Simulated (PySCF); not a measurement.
# C5H13PSSi: results and run times by method

C5H13PSSi (SMILES [SiH3]CP1CCSCC1) has 21 atoms, and is taken here as neutral and with spin multiplicity 1. An NMR calculation at the PBE0/pcSseg-1 level (222 basis functions) needed 41 s in PySCF, on 1 thread of an Arm Neoverse V1. Every run below took under a minute.

Neighbour distances include: C–S 1.82 Å, C–P 1.85 to 1.86 Å, Si–C 1.89 Å, C–C 1.52 Å. NMR calculations, computed with PySCF 2.14.0 (with in-house routines). Settings: pcSseg-1 (222 functions); density fitting. Each run used 1 thread of an Arm Neoverse V1.
- B97-2: 40 s; mean C shielding 154.8 ppm, mean H shielding 29.10 ppm, HOMO–LUMO gap 6.78 eV
- PBE0 (continuum solvent, tetrahydrofuran): 41 s; mean C shielding 156.2 ppm, mean H shielding 28.87 ppm, HOMO–LUMO gap 7.20 eV

No cost ratio is given, since the runs differ in settings.

Times are wall-clock times, each measured once on a host shared with other jobs, which makes it rough. Results belong to these settings; their convergence is not shown here.
